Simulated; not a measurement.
# The cost of calculations on CH6BGaS

CH6BGaS has 10 atoms, and is taken here as neutral and with spin multiplicity 1. A run at the r²SCAN-D4/def2-SVP level (108 basis functions) took 3.6 s, on 2 threads of an Arm Neoverse N1. Every run below took under ten seconds.

Neighbour distances include: Ga–B 2.56 Å, C–S 1.82 Å, B–S 1.87 Å, C–H 1.09 Å. Single points, computed with an electronic-structure code. Each one ran with 2 threads of an Arm Neoverse N1.
- r²SCAN-D4 (def2-SVP, 108 functions; no search from other starts): 3.6 s; energy −2389.10676 hartree
- HF (STO-3G, 43 functions): 2.2 s; energy −2359.22124 hartree

No cost ratio is given, since the runs differ in settings.

The r²SCAN-D4/def2-SVP run was launched with `dft run input.yaml --threads 2 --pin off --max-ram 4350MiB --events-out events.jsonl --progress --plain --runs-dir runs`.

Times are wall-clock times, each measured once on a host shared with other jobs, which makes it rough. The program was a development build of December 2026, and later builds may differ in speed. Unless noted, its times include a search for a lower state from other starts. The results hold for the settings shown, and need not be converged.
